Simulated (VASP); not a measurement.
# The cost of calculations on Cs2NaRuF6

The system is a crystal of composition Cs2NaRuF6. A relaxation of cell and atoms at the r²SCAN+U level (10 atoms, 5×5×5 k mesh) took 28 min in VASP, with 4 MPI ranks on an AMD EPYC 9R14 (Zen 4).

Starting cell: 10 atoms, space group Fm-3m, edges of 6.297 Å, angles of 60°, 17.66 Å³ per atom. Relaxations of cell and atoms, run with VASP 6.6.1. Further output: populations. Settings: a 5×5×5 k mesh; spin-polarised.

| Method | Basis | Relaxed volume (Å³/atom) | Gap (eV) | Net moment (μB) | Wall time | Hardware | Notes |
| --- | --- | --- | --- | --- | --- | --- | --- |
| LDA | PAW (Cs_sv, F, Na_pv, Ru_pv), 600 eV | 15.35 | none | 0.97 | 21 min | 1 MPI rank, AMD EPYC (Zen 5) |  |
| PBEsol | PAW (Cs_sv, F, Na_pv, Ru_pv), 600 eV | 16.46 | none | 1.00 | 24 min | 1 MPI rank, Intel Xeon (Emerald Rapids) |  |
| r²SCAN+U | PAW (Cs_sv, F, Na_pv, Ru_pv), 660 eV | 16.69 | none | 1.00 | 28 min | 4 MPI ranks, AMD EPYC 9R14 (Zen 4) | U = 4 eV on Ru |

No ratio to LDA is drawn for r²SCAN+U, since the runs differ in hardware and settings. The time of r²SCAN+U includes a first relaxation with PBE, which took 1.9 min.

Each step of the r²SCAN+U run was launched with `mpirun -np 4 vasp_std > vasp.out`.

Each time is the wall time of a single run on a host shared with other jobs, which makes it rough. Results belong to these settings; their convergence is not shown here.
